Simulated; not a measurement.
# Pd3Ag at 9 levels of theory: results, times and hardware

Pd3Ag has 4 atoms, and is taken here as neutral and with spin multiplicity 4, which need not be its ground state. A run at the RPA@PBE/def2-TZVP level (160 basis functions) finished in 27 s, on 4 threads of an Arm Neoverse V1, building on an earlier run.

Neighbour distances: Pd–Ag 2.71 Å, Pd–Pd 2.57 to 2.61 Å. Single points, run with an electronic-structure code. Settings: unrestricted; no search from other starts. Each run used 4 threads of an Arm Neoverse V1.

| Method | Basis | Energy (hartree) | Correlation energy (hartree) | Wall time | Notes |
| --- | --- | --- | --- | --- | --- |
| PBE-D4 | def2-TZVP (160 functions) | −530.83679 | – | 25 s | core potential; started from an earlier run |
| revPBE-D4 | def2-TZVP (160 functions) | −531.01019 | – | 28 s | core potential; started from an earlier run |
| r²SCAN-D4 | def2-TZVP (160 functions) | −530.92294 | – | 70 s | core potential; started from an earlier run |
| HF | STO-3G (108 functions) | −19814.75358 | – | 53 s |  |
| B3LYP-D4 | def2-TZVP (160 functions) | −530.92805 | – | 28 s | core potential; started from an earlier run |
| BHLYP-D4 | def2-TZVP (160 functions) | −530.28429 | – | 39 s | core potential; started from an earlier run |
| PBE0-D4 | def2-TZVP (160 functions) | −530.69051 | – | 18 s | core potential; started from an earlier run |
| MP2 | def2-TZVP (160 functions) | −529.14683 | −1.90215 | 19 s | no frozen orbitals; core potential; started from an earlier run |
| RPA@PBE | def2-TZVP (160 functions) | −529.69348 | −2.66908 | 27 s | no frozen orbitals; core potential; started from an earlier run |

No ratio to PBE-D4/def2-TZVP is drawn for the higher levels, because of a start from an earlier run. ⟨S²⟩ of the unrestricted determinant reaches 7.22, against 3.75 for a pure spin state.

The RPA@PBE/def2-TZVP run was launched with `dft run in.yaml --threads 4 --pin off --events-out ev --progress --plain --max-ram 3916MiB`.

Each time is the wall time of a single run on a host shared with other jobs, which makes it rough. The times of the program are those of a development build of December 2026. Results belong to these settings; their convergence is not shown here.
